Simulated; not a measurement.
# Ti2Si5 at 3 levels of theory: results, times and hardware

Ti2Si5 has 7 atoms, and is taken here with a charge of −1 and with spin multiplicity 2. A run at the PBE0-D4/def2-TZVPD level (311 basis functions) needed 66 s, on 4 threads of an Arm Neoverse V1. Every run below took under five minutes.

Neighbour distances: Ti–Ti 2.91 Å, Ti–Si 2.43 to 3.03 Å, Si–Si 2.28 to 2.31 Å. Single points, computed with an electronic-structure code. Settings: def2-TZVPD (311 functions); unrestricted; no search from other starts. Hardware for each run: 4 threads of an Arm Neoverse V1.
- PBE-D4 (started from an earlier run): 60 s; energy −3145.34843 hartree
- r²SCAN-D4 (started from an earlier run): 59 s; energy −3146.28091 hartree
- PBE0-D4: 66 s; energy −3145.45062 hartree

No ratio to PBE-D4 is drawn for r²SCAN-D4 or PBE0-D4, because of different settings or a start from an earlier run. ⟨S²⟩ of the unrestricted determinant reaches 1.73, against 0.75 for a pure spin state.

The PBE0-D4 run was launched with `dft run in.yaml --threads 4 --pin off --events-out ev --progress --plain --max-ram 4787MiB`.

Times are wall-clock times, each measured once on a host shared with other jobs, which makes it rough. The times of the program are those of a development build of December 2026. The results hold for the settings shown, and need not be converged.
